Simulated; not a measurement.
# C5H7FOSi: results and run times by method

C5H7FOSi (SMILES COC1=C[SiH2]C(F)=C1) has 15 atoms, and is taken here as neutral and with spin multiplicity 1. A run at the r²SCAN-D4/def2-SVP level (151 basis functions) needed 3.6 s, on 2 threads of an Arm Neoverse V2. Every run below took under ten seconds.

Neighbour distances include: Si–C 1.87 to 1.90 Å, C–F 1.35 Å, C–O 1.35 to 1.41 Å, C–C 1.33 to 1.46 Å. Single points, run with an electronic-structure code. Each run used 2 threads of an Arm Neoverse V2.

| Method | Basis | Energy (hartree) | HOMO–LUMO gap (eV) | Wall time | Notes |
| --- | --- | --- | --- | --- | --- |
| r²SCAN-D4 | def2-SVP (151 functions) | −658.65844 | 3.49 | 3.6 s | no search from other starts |
| HF | STO-3G (51 functions) | −648.54397 | – | 0.30 s |  |

No cost ratio is given, since the runs differ in settings.

The r²SCAN-D4/def2-SVP run was launched with `dft run input.yaml --threads 2 --pin off --max-ram 5220MiB --events-out events.jsonl --progress --plain --runs-dir runs`.

Times are wall-clock times, each measured once on a shared host, where other jobs can slow it. The program was a development build of December 2026, and later builds may differ in speed. Unless noted, its times include a search for a lower state from other starts. The results hold for the settings shown, and need not be converged.
